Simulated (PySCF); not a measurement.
# Timings for C6H7Cl: OLYP and PBE0

C6H7Cl (SMILES ClC1C2C=CCC12) has 14 atoms, and is taken here as neutral and with spin multiplicity 1. A TDDFT calculation at the PBE0/def2-SVPD level (203 basis functions) took 27 s in PySCF, on 1 thread of an Arm Neoverse V2. Every run below took under a minute.

Neighbour distances: C–Cl 1.75 Å, C–C 1.33 to 1.52 Å, C–H 1.08 to 1.09 Å. TDDFT calculations with polarisability, computed with PySCF 2.14.0 (with in-house routines). Settings: density fitting. Each one ran with 1 thread of an Arm Neoverse V2.

| Method | Basis | Lowest singlet excitation (eV) | HOMO–LUMO gap (eV) | Wall time | Notes |
| --- | --- | --- | --- | --- | --- |
| OLYP | pcSseg-1 (161 functions) | 5.67 | 5.04 | 23 s | 3 singlets |
| PBE0 | def2-SVPD (203 functions) | 6.21 | 7.05 | 27 s | 6 singlets and 2 triplets |

No cost ratio is given, since the runs differ in settings.

Times are wall-clock times, each measured once on a host shared with other jobs, which makes it rough. Results belong to these settings; their convergence is not shown here.
